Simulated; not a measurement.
# Timings for CH7BOS: r²SCAN, CCSD(T) and more

CH7BOS (SMILES C[BH-]([OH2+])S) has 11 atoms, and is taken here as neutral and with spin multiplicity 1. A run at the CCSD(T)/def2-SVP level (95 basis functions) needed 4.8 s, on 2 threads of an Arm Neoverse V1. Every run below took under ten seconds.

Neighbour distances include: B–S 1.89 Å, B–O 1.74 Å, B–C 1.59 Å, S–H 1.35 Å. Single points, run with an electronic-structure code. Hardware for each run: 2 threads of an Arm Neoverse V1.

| Method | Basis | Energy (hartree) | Correlation energy (hartree) | HOMO–LUMO gap (eV) | Dipole (D) | Wall time | Notes |
| --- | --- | --- | --- | --- | --- | --- | --- |
| PBE0 | def2-TZVPD (223 functions) | −540.37704 | – | 6.40 | 3.66 | 7.2 s | also forces |
| MP2 | def2-TZVPP (233 functions) | −539.85305 | −0.73920 | – | – | 4.5 s | 8 frozen orbitals |
| CCSD(T) | def2-SVP (95 functions) | −539.46202 | −0.64988 | – | – | 4.8 s | 8 frozen orbitals |

No ratio to PBE0/def2-TZVPD is drawn for MP2/def2-TZVPP or CCSD(T)/def2-SVP, since the runs differ in settings.

Another geometry was used too. Neighbour distances include: B–S 1.90 Å, B–O 1.72 Å, B–C 1.60 Å, S–H 1.33 Å. Single point, computed with an electronic-structure code. Settings: def2-SVP (95 functions); no search from other starts. r²SCAN-D4 took 1.6 s on 2 threads of an Arm Neoverse V1. Result: energy −540.27134 hartree.

The CCSD(T)/def2-SVP run was launched with `dft run input.yaml --threads 2 --pin off --max-ram 4350MiB --events-out events.jsonl --progress --plain --runs-dir runs`.

Each time is the wall time of a single run on a host shared with other jobs, which makes it rough. The times of the program are those of a development build of December 2026. Unless noted, its times include a search for a lower state from other starts. The results hold for the settings shown, and need not be converged.
